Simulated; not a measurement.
# How long does CCSD(T) take for CH5GaMgSe?

CH5GaMgSe has 9 atoms, and is taken here as neutral and with spin multiplicity 1. A run at the CCSD(T)/def2-SVP level (121 basis functions) took 22 s, on 2 threads of an Arm Neoverse V2. Every run below took under a minute.

Neighbour distances include: Ga–Se 2.71 Å, Mg–Se 2.59 Å, Mg–Ga 2.99 Å, Ga–C 2.29 Å. Single points, computed with an electronic-structure code. Hardware for each run: 2 threads of an Arm Neoverse V2.

| Method | Basis | Energy (hartree) | Correlation energy (hartree) | Wall time | Notes |
| --- | --- | --- | --- | --- | --- |
| MP2 | def2-TZVPP (229 functions) | −4564.40380 | −0.88657 | 6.9 s | 20 frozen orbitals |
| CCSD(T) | def2-SVP (121 functions) | −4563.54037 | −0.68864 | 22 s | 20 frozen orbitals |

No cost ratio is given, since the runs differ in settings.

The CCSD(T)/def2-SVP run was launched with `dft run input.yaml --threads 2 --pin off --max-ram 4350MiB --events-out events.jsonl --progress --plain --runs-dir runs`.

Times are wall-clock times, each measured once on a host shared with other jobs, which makes it rough. The program was a development build of December 2026, and later builds may differ in speed. Unless noted, its times include a search for a lower state from other starts. Results belong to these settings; their convergence is not shown here.
